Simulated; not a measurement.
# Timings for CH3F3SSi: PBE0 and B2GP-PLYP

CH3F3SSi has 9 atoms, and is taken here with a charge of −1 and with spin multiplicity 2. A run at the B2GP-PLYP/def2-TZVP level (216 basis functions) finished in 2.0 min, on 4 threads of an Arm Neoverse V1.

Neighbour distances: Si–S 2.09 Å, Si–F 1.60 Å, C–S 1.83 Å, C–H 1.10 Å. Single point, run with an electronic-structure code. Settings: def2-SVPD (164 functions); unrestricted; no search from other starts. PBE0 took 6.3 s on 2 threads of an Arm Neoverse V2. Result: energy −1026.26694 hartree.

Another geometry was used too. Neighbour distances: Si–S 2.17 Å, Si–F 1.35 to 1.59 Å, C–S 1.75 Å, C–H 1.16 to 1.22 Å. The geometry need not be a minimum. Single point with forces, run with an electronic-structure code. Settings: def2-TZVP (216 functions); unrestricted. B2GP-PLYP (14 frozen orbitals) took 2.0 min on 4 threads of an Arm Neoverse V1. Result: energy −1026.80997 hartree.

The B2GP-PLYP/def2-TZVP run was launched with `dft run in.yaml --threads 4 --pin off --events-out ev --progress --plain --max-ram 10444MiB`.

Each time is the wall time of a single run on a shared host, where other jobs can slow it. The program was a development build of December 2026, and later builds may differ in speed. Unless noted, its times include a search for a lower state from other starts. Results belong to these settings; their convergence is not shown here.
